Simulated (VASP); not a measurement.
# The cost of calculations on Hg2Te2

The system is a slab of composition Hg2Te2. A run at the r²SCAN level (4 atoms, 4×4×1 k mesh) finished in 4.9 min in VASP, with 1 MPI rank on an Intel Xeon Platinum 8481C (Sapphire Rapids). Every run below took under ten minutes.

Cell: 4 atoms, edges of 4.546, 4.546 and 14.496 Å, angles of 90°, 90° and 60°. Single points with forces and stress, run with VASP 6.6.1. Settings: a 4×4×1 k mesh; no spin polarisation. Each one ran with 1 MPI rank on an Intel Xeon Platinum 8481C (Sapphire Rapids).
- PBE (plane waves to 400 eV with PAW (Hg, Te)): 47 s; no gap, largest force 1.059 eV/Å
- r²SCAN (plane waves to 440 eV with PAW (Hg, Te)): 4.9 min; no gap, largest force 0.925 eV/Å

No cost ratio is given, since the runs differ in settings. The forces show that the atoms are well away from equilibrium. The time of r²SCAN includes a first step with PBE, which took 76 s. A busy host probably lengthened the run of r²SCAN.

Each step of the r²SCAN run was launched with `mpirun -np 1 vasp_std > vasp.out`.

Each time is the wall time of a single run on a host shared with other jobs, which makes it rough. Results belong to these settings; their convergence is not shown here.
